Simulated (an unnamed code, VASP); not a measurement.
# TaPbN3 at 2 levels of theory: results, times and hardware

The system is a crystal of composition TaPbN3. A relaxation of cell and atoms at the r²SCAN+rVV10 level (5 atoms, 6×6×6 k mesh) needed 58 min in VASP, with 1 MPI rank on an AMD EPYC (Zen 5).

Starting cell: 5 atoms, space group R3m, edges of 4.491 Å, angles of 85.5°, 17.96 Å³ per atom. Relaxation of cell and atoms, computed with VASP 6.6.1. Settings: plane waves to 660 eV with PAW (N, Pb_d, Ta_pv); a 6×6×6 k mesh; no spin polarisation. r²SCAN+rVV10 took 58 min with 1 MPI rank on an AMD EPYC (Zen 5). Result: relaxed volume 17.74 Å³/atom, no gap.

The time of r²SCAN+rVV10 includes a first relaxation with PBE, which took 9.2 min.

Starting cell: 5 atoms, space group R3m, edges of 4.280 Å, angles of 89.8°, 15.68 Å³ per atom. Relaxation of cell and atoms, computed with the unnamed code. Settings: plane waves to 420 eV with PAW; a 6×6×6 k mesh; no spin polarisation; PBEsol. Result: relaxed volume 17.96 Å³/atom, no gap.

Each step of the r²SCAN+rVV10 run was launched with `mpirun -np 1 vasp_std > vasp.out`.

Each time is the wall time of a single run on a shared host, where other jobs can slow it. Results belong to these settings; their convergence is not shown here.
